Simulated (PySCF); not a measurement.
# Timings for C2H11FN2Si2: OPBE and PBE0

C2H11FN2Si2 (SMILES CN[SiH2][Si](C)(N)F) has 18 atoms, and is taken here as neutral and with spin multiplicity 1. An NMR calculation at the PBE0/pcSseg-1 level (188 basis functions) took 25 s in PySCF, on 1 thread of an Arm Neoverse V2.

Neighbour distances include: Si–Si 2.29 Å, Si–F 1.64 Å, Si–N 1.72 Å, Si–C 1.90 Å. NMR calculations, run with PySCF 2.14.0 (with in-house routines). Settings: pcSseg-1 (188 functions); density fitting. Hardware for each run: 1 thread of an Arm Neoverse V2.

| Method | Mean C shielding (ppm) | Mean H shielding (ppm) | HOMO–LUMO gap (eV) | Wall time | Notes |
| --- | --- | --- | --- | --- | --- |
| OPBE | 168.2 | 29.65 | 4.51 | 33 s |  |
| PBE0 | 167.8 | 29.74 | 6.55 | 25 s | also field gradients |

No cost ratio is given, since the runs differ in settings.

Each time is the wall time of a single run on a shared host, where other jobs can slow it. The results hold for the settings shown, and need not be converged.
